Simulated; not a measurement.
# Timings for Al5H: PBE, PBE0 and more

Al5H has 6 atoms, and is taken here with a charge of −1 and with spin multiplicity 2. A run at the PBE0-D4/def2-TZVPD level (224 basis functions) needed 16 s, on 2 threads of an Intel Xeon Platinum 8375C (Ice Lake), building on an earlier run.

Neighbour distances: Al–Al 2.52 to 2.69 Å, Al–H 1.86 Å. Single points, computed with an electronic-structure code. Settings: def2-TZVPD (224 functions); unrestricted; no search from other starts; started from an earlier run. Hardware for each run: 2 threads of an Intel Xeon Platinum 8375C (Ice Lake).

| Method | Energy (hartree) | Wall time |
| --- | --- | --- |
| PBE-D4 | −1212.14787 | 7.5 s |
| r²SCAN-D4 | −1212.66220 | 37 s |
| PBE0-D4 | −1212.23745 | 16 s |

No ratio to PBE-D4 is drawn for r²SCAN-D4 or PBE0-D4, because of a start from an earlier run. The highest filled level lies above zero in at least one run, where the extra charge is then held only by the finite basis.

The PBE0-D4 run was launched with `dft run in.yaml --threads 2 --pin off --events-out ev --progress --plain --max-ram 4352MiB`.

Times are wall-clock times, each measured once on a host shared with other jobs, which makes it rough. The program was a development build of December 2026, and later builds may differ in speed. Results belong to these settings; their convergence is not shown here.
